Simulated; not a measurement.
Timings for SiNH2OF: HF and r²SCAN

SiNH2OF (SMILES ON=[SiH]F) has 6 atoms, and is taken here as neutral and with spin multiplicity 1. A run at the r²SCAN-D4/def2-SVP level (70 basis functions) finished in 1.5 s, on 1 thread of an Arm Neoverse V1. Every run below took under ten seconds.

Neighbour distances include: Si–F 1.60 Å, Si–N 1.62 Å, N–O 1.41 Å, Si–H 1.44 Å. Single points, computed with an electronic-structure code. Hardware for each run: 1 thread of an Arm Neoverse V1.

Method     Basis                    Energy (hartree)  Wall time  Notes
r²SCAN-D4  def2-SVP (70 functions)  −520.04695        1.5 s      no search from other starts
HF         STO-3G (26 functions)    −512.26708        0.12 s

No ratio is drawn from the two times, since the runs differ in settings.

The r²SCAN-D4/def2-SVP run was launched with:
    dft run input.yaml --threads 1 --pin off --max-ram 2610MiB --events-out events.jsonl --progress --plain --runs-dir runs

Times are wall-clock times, each measured once on a host shared with other jobs, which makes it rough. The times of the program are those of a development build of December 2026. Unless noted, its times include a search for a lower state from other starts. Results belong to these settings; their convergence is not shown here.
